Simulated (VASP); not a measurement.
# LiWSe2: results and run times by method

The system is a crystal of composition LiWSe2. A run at the r²SCAN level (4 atoms, 11×11×6 k mesh) finished in 23 min in VASP, with 1 MPI rank on an Intel Xeon.

Cell: 4 atoms, space group P-3m1, edges of 3.604, 3.604 and 6.027 Å, angles of 90°, 90° and 120°, 16.95 Å³ per atom. Single point with forces and stress, computed with VASP 6.6.1. Settings: plane waves to 830 eV with PAW (Li_sv, Se, W_sv); an 11×11×6 k mesh; no spin polarisation. r²SCAN took 23 min with 1 MPI rank on an Intel Xeon. Result: no gap, pressure 3.8 GPa, largest force 0.123 eV/Å.

The time of r²SCAN includes a first step with PBE, which took 6.2 min.

Another cell: 4 atoms, space group P-3m1, edges of 3.602, 3.602 and 6.023 Å, angles of 90°, 90° and 120°, 16.92 Å³ per atom. Single point with forces, stress and fields on a grid, run with VASP 6.6.1. Settings: plane waves to 750 eV with PAW (Li_sv, Se, W_sv); an 11×11×6 k mesh; no spin polarisation. PBE took 4.7 min with 1 MPI rank on an AMD EPYC (Zen 5). Result: no gap, pressure 5.5 GPa, largest force 0.366 eV/Å.

Each step of the r²SCAN run was launched with `mpirun -np 1 vasp_std > vasp.out`.

Each time is the wall time of a single run on a host shared with other jobs, which makes it rough. Results belong to these settings; their convergence is not shown here.
